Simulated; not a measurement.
# How long does HSE06 take for CaSi11HO24?

The system is a supercell of composition CaSi11HO24. A run at the HSE06 level (37 atoms, 1×1×1 shifted k mesh) needed 38 s, on 8 threads of an Intel Xeon 6975P-C (Granite Rapids), building on an earlier run. Every run below took under a minute.

Cell: 37 atoms, edges of 7.454, 7.454 and 10.042 Å, angles of 70.3°, 70.3° and 71.4°, 13.00 Å³ per atom. Single points with forces, computed with an electronic-structure code. Settings: a 1×1×1 shifted k mesh; spin-polarised; total moment held. Each one ran with 8 threads of an Intel Xeon 6975P-C (Granite Rapids).
- PBE (plane waves to 550 eV with PAW (an earlier set)): 6.1 s; gap 0.15 eV, largest force 0.016 eV/Å, net moment 1.00 μB
- r²SCAN (plane waves to 500 eV with PAW (an earlier set)): 8.0 s; gap 0.17 eV, largest force 0.516 eV/Å, net moment 1.00 μB
- HSE06 (plane waves to 420 eV with PAW (an earlier set); started from an earlier run; also populations, field gradients and analysis of states): 38 s; gap 0.66 eV, largest force 1.194 eV/Å, net moment 1.00 μB

No ratio to PBE is drawn for r²SCAN or HSE06, since the runs differ in settings. At one k point in this cell, the results of HSE06 may be off.

The HSE06 run was launched with `dft run input.yaml --threads 8 --pin off --max-ram 19783MiB --backend cpu --events-out ev --progress --plain --runs-dir out`.

Each time is the wall time of a single run on a host shared with other jobs, which makes it rough. The program was a development build of December 2026, and later builds may differ in speed. With spin, its times can include a search for a lower state. Gaps lie between the cell's highest filled and lowest empty level on the k mesh. The 1×1×1 mesh is coarse, and a denser one would cost more. The results hold for the settings shown, and need not be converged.
